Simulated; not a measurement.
How long does PBE0 take for BAsH2SO?

BAsH2SO (SMILES S=BO[AsH2]) has 6 atoms, and is taken here as neutral and with spin multiplicity 1. A geometry optimisation at the PBE0-D4/def2-TZVP level (159 basis functions) took 3.9 min, on 1 thread of an Arm Neoverse N1. Every run below took under five minutes.

Neighbour distances at the start: As–O 1.87 Å, B–S 1.64 Å, B–O 1.32 Å, As–H 1.54 to 1.55 Å. Geometry optimisations, run with an electronic-structure code. Each run used 1 thread of an Arm Neoverse N1.

Method   Basis                      Energy (hartree)  Dipole (D)  Wall time
PBE-D4   def2-SVP (88 functions)    −2734.31132       4.66        90 s
PBE0-D4  def2-SVP (88 functions)    −2734.40793       4.93        2.4 min
PBE0-D4  def2-TZVP (159 functions)  −2734.93913       4.70        3.9 min

No ratio to PBE-D4/def2-SVP is drawn for PBE0-D4/def2-SVP or PBE0-D4/def2-TZVP, because of different settings or possibly different numbers of steps.

The PBE0-D4/def2-TZVP run was launched with:
    dft run input.yaml --threads 1 --pin off --max-ram 2560MiB --backend cpu --events-out ev --progress --plain --runs-dir out

Times are wall-clock times, each measured once on a shared host, where other jobs can slow it. The times of the program are those of a development build of December 2026. Unless noted, its times include a search for a lower state from other starts. Results belong to these settings; their convergence is not shown here.
